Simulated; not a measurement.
# How long does r²SCAN take for LaGaSi?

The system is a crystal of composition LaGaSi. A relaxation of cell and atoms at the r²SCAN level (6 atoms, 12×12×12 k mesh) finished in 9.2 min, on 4 threads of an AMD EPYC (Zen 3).

Starting cell: 6 atoms, space group I4_1md, edges of 7.806 Å, angles of 147.8°, 147.8° and 46.1°, 22.41 Å³ per atom. Relaxations of cell and atoms, run with an electronic-structure code. Settings: a 12×12×12 k mesh; no spin polarisation.
- LDA (plane waves to 420 eV with PAW): 7.0 min on 2 threads of an Intel Xeon at 2.7 GHz; relaxed volume 21.12 Å³/atom, no gap
- PBEsol (plane waves to 420 eV with PAW): 4.2 min on 2 threads of an Intel Xeon at 2.7 GHz; relaxed volume 21.63 Å³/atom, no gap
- r²SCAN (plane waves to 500 eV with PAW; also fields on a grid): 9.2 min on 4 threads of an AMD EPYC (Zen 3); relaxed volume 22.44 Å³/atom, no gap

No ratio to LDA is drawn for r²SCAN, since the runs differ in hardware and settings.

The r²SCAN run was launched with `dft run input.yaml --threads 4 --pin off --max-ram 10240MiB --backend cpu --events-out ev --progress --plain --runs-dir out`.

Each time is the wall time of a single run on a host shared with other jobs, which makes it rough. The times of the program are those of a development build of December 2026. The results hold for the settings shown, and need not be converged.
